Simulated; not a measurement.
BH3OClF: results and run times by method

BH3OClF has 7 atoms, and is taken here as neutral and with spin multiplicity 1. A geometry optimisation at the PBE0-D4/def2-SVP level (75 basis functions) finished in 29 s, on 1 thread of an Arm Neoverse V1. Every run below took under a minute.

Neighbour distances at the start include: B–Cl 1.76 Å, B–O 1.38 Å, F–H 0.93 Å, O–H 0.97 Å. No bond of normal length joins BH2OCl and HF, which come within 2.21 Å. Geometry optimisation, computed with an electronic-structure code. Settings: def2-SVP (75 functions). PBE0-D4 took 29 s on 1 thread of an Arm Neoverse V1. Result: energy −661.35147 hartree, dipole 2.71 D.

Neighbour distances at the start include: B–Cl 1.77 Å, B–O 1.39 Å, F–H 0.93 Å, O–H 0.98 Å. No bond of normal length joins BH2OCl and HF, which come within 2.21 Å. Geometry optimisation, computed with an electronic-structure code. Settings: def2-mTZVP (93 functions). PBE-D4 took 27 s on 2 threads of an Arm Neoverse V2. Result: energy −661.69800 hartree, dipole 3.15 D.

The PBE0-D4/def2-SVP run was launched with:
    dft run input.yaml --threads 1 --pin off --max-ram 2048MiB --backend cpu --events-out ev --progress --plain --runs-dir out

Times are wall-clock times, each measured once on a host shared with other jobs, which makes it rough. The times of the program are those of a development build of December 2026. Unless noted, its times include a search for a lower state from other starts. The results hold for the settings shown, and need not be converged.
